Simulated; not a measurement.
# Timings for CF2Ge: r²SCAN, CCSD(T) and more

CF2Ge (SMILES F[C](F)=[Ge]) has 4 atoms, and is taken here as neutral and with spin multiplicity 1. A run at the CCSD(T)/def2-TZVPP level (141 basis functions) needed 31 s, on 1 thread of an Arm Neoverse V1. Every run below took under a minute.

Neighbour distances: Ge–C 1.87 Å, C–F 1.34 Å. Single points, run with an electronic-structure code. Each run used 1 thread of an Arm Neoverse V1.

| Method | Basis | Energy (hartree) | Correlation energy (hartree) | HOMO–LUMO gap (eV) | Dipole (D) | Wall time | Notes |
| --- | --- | --- | --- | --- | --- | --- | --- |
| PBE0 | def2-TZVPD (171 functions) | −2314.31306 | – | 2.54 | 1.58 | 6.9 s | also forces |
| CCSD(T) | def2-TZVPP (141 functions) | −2313.02694 | −0.91348 | – | – | 31 s | 12 frozen orbitals |

No cost ratio is given, since the runs differ in settings.

Another geometry was used too. Neighbour distances: Ge–C 1.84 Å, C–F 1.35 Å. Single point, computed with an electronic-structure code. Settings: def2-SVP (74 functions); no search from other starts. r²SCAN-D4 took 1.6 s on 1 thread of an Arm Neoverse V1. Result: energy −2314.14445 hartree.

The CCSD(T)/def2-TZVPP run was launched with `dft run input.yaml --threads 1 --pin off --max-ram 2610MiB --events-out events.jsonl --progress --plain --runs-dir runs`.

Times are wall-clock times, each measured once on a host shared with other jobs, which makes it rough. The program was a development build of December 2026, and later builds may differ in speed. Unless noted, its times include a search for a lower state from other starts. The results hold for the settings shown, and need not be converged.
